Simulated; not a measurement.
# How long does CCSD(T) take for C7H8S?

C7H8S (SMILES CC=Cc1ccsc1) has 16 atoms, and is taken here as neutral and with spin multiplicity 1. A run at the CCSD(T)/def2-SVP level (156 basis functions) finished in 54 s, on 4 threads of an Arm Neoverse V1. Every run below took under a minute.

Neighbour distances: C–S 1.71 to 1.72 Å, C–C 1.34 to 1.49 Å, C–H 1.09 to 1.10 Å. Single points, run with an electronic-structure code. Hardware for each run: 4 threads of an Arm Neoverse V1.

| Method | Basis | Energy (hartree) | Correlation energy (hartree) | HOMO–LUMO gap (eV) | Dipole (D) | Wall time | Notes |
| --- | --- | --- | --- | --- | --- | --- | --- |
| PBE0 | def2-SVPD (231 functions) | −668.95830 | – | 5.54 | 0.98 | 8.7 s | also forces |
| MP2 | def2-TZVPP (371 functions) | −668.64711 | −1.30454 | – | – | 15 s | 12 frozen orbitals |
| CCSD(T) | def2-SVP (156 functions) | −668.07962 | −1.17341 | – | – | 54 s | 12 frozen orbitals |

No ratio to PBE0/def2-SVPD is drawn for MP2/def2-TZVPP or CCSD(T)/def2-SVP, since the runs differ in settings.

Another geometry was used too. Neighbour distances: C–S 1.72 Å, C–C 1.33 to 1.49 Å, C–H 1.07 to 1.09 Å. Single point, computed with an electronic-structure code. Settings: def2-SVP (156 functions); no search from other starts. r²SCAN-D4 took 2.6 s on 4 threads of an Arm Neoverse V1. Result: energy −669.21532 hartree.

The CCSD(T)/def2-SVP run was launched with `dft run input.yaml --threads 4 --pin off --max-ram 7830MiB --events-out events.jsonl --progress --plain --runs-dir runs`.

Each time is the wall time of a single run on a host shared with other jobs, which makes it rough. The program was a development build of December 2026, and later builds may differ in speed. Unless noted, its times include a search for a lower state from other starts. Results belong to these settings; their convergence is not shown here.
